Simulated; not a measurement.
How long does CCSD(T) take for C3H4F3NO?

C3H4F3NO (SMILES O=CNCC(F)(F)F) has 12 atoms, and is taken here as neutral and with spin multiplicity 1. A run at the CCSD(T)/def2-SVP level (132 basis functions) took 32 s, on 4 threads of an Arm Neoverse V1. Every run below took under a minute.

Neighbour distances include: C–F 1.33 to 1.34 Å, C–O 1.21 Å, C–N 1.36 to 1.43 Å, C–C 1.51 Å. Single points, computed with an electronic-structure code. Each run used 4 threads of an Arm Neoverse V1.

Method   Basis                       Energy (hartree)  Correlation energy (hartree)  Wall time  Notes
MP2      def2-TZVPP (304 functions)  −545.47878        −1.65723                      7.2 s      8 frozen orbitals
CCSD(T)  def2-SVP (132 functions)    −544.52194        −1.35874                      32 s       8 frozen orbitals

No ratio is drawn from the two times, since the runs differ in settings.

Another geometry was used too. Neighbour distances include: C–F 1.34 to 1.35 Å, C–O 1.20 Å, C–N 1.36 to 1.44 Å, C–C 1.53 Å. Single point, computed with an electronic-structure code. Settings: def2-SVP (132 functions); no search from other starts. r²SCAN-D4 took 1.7 s on 4 threads of an Arm Neoverse V1. Result: energy −545.58652 hartree.

The CCSD(T)/def2-SVP run was launched with:
    dft run input.yaml --threads 4 --pin off --max-ram 7830MiB --events-out events.jsonl --progress --plain --runs-dir runs

Each time is the wall time of a single run on a shared host, where other jobs can slow it. The times of the program are those of a development build of December 2026. Unless noted, its times include a search for a lower state from other starts. The results hold for the settings shown, and need not be converged.
